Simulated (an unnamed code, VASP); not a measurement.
K7Mg8F23 at 2 levels of theory: results, times and hardware

The system is a supercell of composition K7Mg8F23. A run at the r²SCAN level (38 atoms, 1×1×1 shifted k mesh) finished in 13 s in the unnamed code, on 7 threads of an Arm Neoverse V2.

Starting cell: 38 atoms, edges of 7.983 Å, angles of 90°, 13.39 Å³ per atom. Relaxation of the atoms, computed with VASP 6.6.1. Settings: plane waves to 520 eV with PAW (F, K_sv, Mg); a 1×1×1 shifted k mesh; no spin polarisation; symmetry off. PBEsol result: gap 6.55 eV.

Cell: 38 atoms, edges of 7.983 Å, angles of 90°, 13.39 Å³ per atom. Its atoms' positions may differ from those above. Single point with forces, populations and analysis of states, run with the unnamed code. Settings: plane waves to 500 eV with PAW; a 1×1×1 shifted k mesh; no spin polarisation; symmetry off. r²SCAN took 13 s on 7 threads of an Arm Neoverse V2. Result: gap 7.30 eV, largest force 0.034 eV/Å.

The r²SCAN run was launched with:
    dft run in.yaml --threads 7 --pin off --max-ram 13300MiB --runs-dir r --events-out ev --progress --plain

Each time is the wall time of a single run on a shared host, where other jobs can slow it. The times of the unnamed code are those of a development build of December 2026. Gaps lie between the cell's highest filled and lowest empty level on the k mesh. The 1×1×1 mesh is coarse, and a denser one would cost more. The results hold for the settings shown, and need not be converged.
